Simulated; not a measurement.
# The cost of calculations on Sn4O5

Sn4O5 has 9 atoms, and is taken here as neutral and with spin multiplicity 3, which need not be its ground state. A run at the PBE0-D4/def2-SVP level (174 basis functions) needed 16 s, on 4 threads of an AMD EPYC 7B13 (Zen 3).

Neighbour distances: Sn–Sn 3.28 to 3.43 Å, Sn–O 2.14 to 2.35 Å, O–O 1.49 Å. Single points, run with an electronic-structure code. Settings: def2-SVP (174 functions); unrestricted; no search from other starts; core potential. Each run used 4 threads of an AMD EPYC 7B13 (Zen 3).
- PBE-D4 (started from an earlier run): 17 s; energy −1232.77855 hartree
- r²SCAN-D4 (started from an earlier run): 18 s; energy −1233.26750 hartree
- PBE0-D4: 16 s; energy −1232.73817 hartree

No ratio to PBE-D4 is drawn for r²SCAN-D4 or PBE0-D4, because of different settings or a start from an earlier run.

The PBE0-D4 run was launched with `dft run in.yaml --threads 4 --pin off --events-out ev --progress --plain --max-ram 4787MiB`.

Each time is the wall time of a single run on a shared host, where other jobs can slow it. The times of the program are those of a development build of December 2026. The results hold for the settings shown, and need not be converged.
